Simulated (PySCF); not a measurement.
# How long does B3LYP take for C2H5ClGeS?

C2H5ClGeS (SMILES C=C[S][GeH2][Cl]) has 10 atoms, and is taken here as neutral and with spin multiplicity 1. An NMR calculation at the B3LYP/pcSseg-2 level (291 basis functions) needed 45 s in PySCF, on 1 thread of an Arm Neoverse V2. Every run below took under a minute.

Neighbour distances include: Ge–Cl 2.17 Å, Ge–S 2.21 Å, C–S 1.77 Å, C–C 1.34 Å. NMR calculations, run with PySCF 2.14.0 (with in-house routines). Settings: pcSseg-2 (291 functions); density fitting. Each one ran with 1 thread of an Arm Neoverse V2.

| Method | Mean C shielding (ppm) | Mean H shielding (ppm) | HOMO–LUMO gap (eV) | Wall time |
| --- | --- | --- | --- | --- |
| KT3 | 56.4 | 25.37 | 4.21 | 49 s |
| PBE | 44.8 | 24.95 | 4.17 | 50 s |
| B3LYP | 42.7 | 25.31 | 5.67 | 45 s |
| LC-ωPBE | 46.7 | 25.28 | 10.93 | 58 s |
| PBE0 | 47.6 | 25.13 | 6.17 | 37 s |

With matching settings and hardware, B3LYP took about as long as PBE. No ratio to PBE is drawn for LC-ωPBE or PBE0, because of possibly different loads on the hosts.

Times are wall-clock times, each measured once on a host shared with other jobs, which makes it rough. Results belong to these settings; their convergence is not shown here.
